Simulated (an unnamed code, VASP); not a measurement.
Na2Nb4O11 at 2 levels of theory: results, times and hardware

The system is a periodic cell of composition Na2Nb4O11. A run at the r²SCAN level (34 atoms, 4×4×2 k mesh) needed 11 min in VASP, on one NVIDIA H100 GPU and 4 MPI ranks on an AMD EPYC 7R13 (Zen 3).

Cell: 34 atoms, space group C2/c, edges of 6.234, 6.234 and 12.745 Å, angles of 104.2°, 104.2° and 59.2°, 12.01 Å³ per atom. Single point with forces, stress and field gradients, run with VASP 6.6.1. Settings: plane waves to 580 eV with PAW (Na_pv, Nb_sv, O); a 4×4×2 k mesh; no spin polarisation. r²SCAN took 11 min on one NVIDIA H100 GPU and 4 MPI ranks on an AMD EPYC 7R13 (Zen 3). Result: gap 3.18 eV, pressure −0.5 GPa, largest force 0.139 eV/Å.

The time of r²SCAN includes a first step with PBE, which took 4.6 min. A busy host probably lengthened the run of r²SCAN.

Starting cell: 34 atoms, space group C2/c, edges of 6.234, 6.234 and 12.745 Å, angles of 104.2°, 104.2° and 59.2°, 12.01 Å³ per atom. Relaxation of the atoms, run with the unnamed code. Further output: populations, fields on a grid and field gradients. Settings: plane waves to 420 eV with PAW; a 4×4×2 k mesh; no spin polarisation; PBE. Result: gap 2.80 eV.

Each step of the r²SCAN run was launched with:
    mpirun -np 4 vasp_std > vasp.out

Times are wall-clock times, each measured once on a host shared with other jobs, which makes it rough. Other jobs may have used the GPU too. Gaps are read on the k mesh, which can miss the band edges. Results belong to these settings; their convergence is not shown here.
